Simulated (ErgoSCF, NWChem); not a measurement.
B2H5: results and run times by method

B2H5 has 7 atoms, and is taken here as neutral and with spin multiplicity 2. A run at the CCSD/MINI level (15 basis functions) needed 3.0 s in NWChem, on 1 thread of an Intel Xeon at 2.8 GHz (Skylake/Cascade Lake). Every run below took under ten seconds.

Neighbour distances: B–B 1.68 Å, B–H 1.20 to 1.24 Å. Single point, run with NWChem 7.3.0. Settings: MINI (15 functions); unrestricted. CCSD (2 frozen orbitals) took 3.0 s on 1 thread of an Intel Xeon at 2.8 GHz (Skylake/Cascade Lake). Result: energy −51.67028 hartree, correlation energy −0.09037 hartree.

The geometry is the same as above. Single point, run with ErgoSCF 3.8. Settings: pcseg-1 (53 functions); unrestricted. BP86 took 4.5 s on 1 thread of an Arm Neoverse V2. Result: energy −52.52552 hartree, dipole 1.50 D.

The CCSD/MINI run was launched with:
    python run.py

Each time is the wall time of a single run on a host shared with other jobs, which makes it rough. Results belong to these settings; their convergence is not shown here.
